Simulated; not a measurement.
What PBE and CCSD(T) cost for CH5AlOSiTe

CH5AlOSiTe (SMILES O[C]1([SiH3])[AlH][Te]1) has 10 atoms, and is taken here as neutral and with spin multiplicity 1. A run at the CCSD(T)/def2-TZVPP level (266 basis functions) finished in 5.1 min, on 4 threads of an Arm Neoverse V2.

Neighbour distances include: Al–Te 2.43 Å, C–Te 2.45 Å, Si–C 1.88 Å, Al–C 1.95 Å. Single points, run with an electronic-structure code. Settings: core potential. Each one ran with 4 threads of an Arm Neoverse V2.

Method     Basis                       Energy (hartree)  Correlation energy (hartree)  HOMO–LUMO gap (eV)  Dipole (D)  Wall time  Notes
PBE-D4     def2-TZVPP (266 functions)  −915.91948        –                             2.82                2.16        3.6 s      also forces
r²SCAN-D4  def2-TZVPP (266 functions)  −916.32799        –                             3.18                2.36        7.0 s      also forces
B3LYP-D4   def2-TZVPP (266 functions)  −916.48376        –                             4.11                2.37        7.5 s      also forces
PBE0-D4    def2-TZVPP (266 functions)  −915.98673        –                             4.49                –           4.9 s
ωB97X-V    def2-TZVPP (266 functions)  −916.18642        –                             8.42                –           12 s
B2PLYP     def2-TZVPP (266 functions)  −915.83120        –                             –                   –           9.0 s      16 frozen orbitals
MP2        def2-QZVPP (486 functions)  −914.83279        −1.28024                      –                   –           39 s       16 frozen orbitals
CCSD(T)    def2-TZVPP (266 functions)  −914.65119        −1.12114                      –                   –           5.1 min    16 frozen orbitals

With matching settings and hardware, r²SCAN-D4/def2-TZVPP took about 1.9 times as long as PBE-D4/def2-TZVPP, and B3LYP-D4/def2-TZVPP about 2.1 times. No ratio to PBE-D4/def2-TZVPP is drawn for the other higher levels, since the runs differ in settings.

The CCSD(T)/def2-TZVPP run was launched with:
    dft run in.yaml --threads 4 --pin off --events-out ev --progress --plain --max-ram 10444MiB

Each time is the wall time of a single run on a host shared with other jobs, which makes it rough. The times of the program are those of a development build of December 2026. Unless noted, its times include a search for a lower state from other starts. Results belong to these settings; their convergence is not shown here.
